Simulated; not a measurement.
Sr3O2: results and run times by method

Sr3O2 has 5 atoms, and is taken here as neutral and with spin multiplicity 1. A run at the CCSD(T)/def2-TZVPP level (182 basis functions) needed 2.1 min, on 4 threads of an Arm Neoverse V1, building on an earlier run. Every run below took under five minutes.

Neighbour distances: Sr–Sr 3.93 to 3.99 Å, Sr–O 2.12 to 2.19 Å. Single points, computed with an electronic-structure code. Settings: no search from other starts; core potential; started from an earlier run. Each one ran with 4 threads of an Arm Neoverse V1.

Method        Basis                       Energy (hartree)  Correlation energy (hartree)  HOMO–LUMO gap (eV)  Dipole (D)  Wall time  Notes
PBE-D4        def2-TZVP (161 functions)   −242.65941        –                             1.04                1.85        2.3 s      also forces
r²SCAN-D4     def2-TZVP (161 functions)   −242.76494        –                             1.14                –           4.1 s
B3LYP-D4      def2-TZVP (161 functions)   −242.83972        –                             1.62                –           2.6 s
CAM-B3LYP-D4  def2-TZVP (161 functions)   −242.65546        –                             3.07                –           2.9 s
PBE0-D4       def2-TZVP (161 functions)   −242.61249        –                             1.86                –           2.8 s
MP2           def2-TZVP (161 functions)   −241.98405        −1.02597                      –                   –           1.9 s      2 frozen orbitals
CCSD(T)       def2-TZVPP (182 functions)  −242.17737        −1.21310                      –                   –           2.1 min    2 frozen orbitals

No ratio to PBE-D4/def2-TZVP is drawn for the higher levels, since the runs differ in settings.

The CCSD(T)/def2-TZVPP run was launched with:
    dft run in.yaml --threads 4 --pin off --events-out ev --progress --plain --max-ram 4787MiB

Times are wall-clock times, each measured once on a shared host, where other jobs can slow it. The program was a development build of December 2026, and later builds may differ in speed. Results belong to these settings; their convergence is not shown here.
